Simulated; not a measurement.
# Timings for CH5AlFSn: r²SCAN, CCSD(T) and more

CH5AlFSn (SMILES [CH3][SnH+][AlH][F]) has 9 atoms, and is taken here with a charge of +1 and with spin multiplicity 1. A run at the CCSD(T)/def2-SVP level (97 basis functions) needed 13 s, on 2 threads of an Intel Xeon at 2.5 GHz (Skylake/Cascade Lake). Every run below took under a minute.

Neighbour distances include: Al–Sn 2.73 Å, Sn–C 2.13 Å, Al–F 1.65 Å, Sn–H 1.72 Å. Single points, run with an electronic-structure code. Settings: core potential. Hardware for each run: 2 threads of an Intel Xeon at 2.5 GHz (Skylake/Cascade Lake).
- MP2 (def2-TZVPP, 224 functions; 11 frozen orbitals): 11 s; energy −596.18119 hartree, correlation energy −0.80311 hartree
- CCSD(T) (def2-SVP, 97 functions; 11 frozen orbitals): 13 s; energy −595.64291 hartree, correlation energy −0.53517 hartree

No cost ratio is given, since the runs differ in settings.

Another geometry was used too. Neighbour distances include: Al–Sn 2.82 Å, Sn–C 2.22 Å, Al–F 1.63 Å, Sn–H 1.81 Å. Single point, computed with an electronic-structure code. Settings: def2-SVP (97 functions); no search from other starts; core potential. r²SCAN-D4 took 3.0 s on 2 threads of an Intel Xeon at 2.5 GHz (Skylake/Cascade Lake). Result: energy −597.24412 hartree.

The CCSD(T)/def2-SVP run was launched with `dft run input.yaml --threads 2 --pin off --max-ram 4350MiB --events-out events.jsonl --progress --plain --runs-dir runs`.

Times are wall-clock times, each measured once on a shared host, where other jobs can slow it. The times of the program are those of a development build of December 2026. Unless noted, its times include a search for a lower state from other starts. Results belong to these settings; their convergence is not shown here.
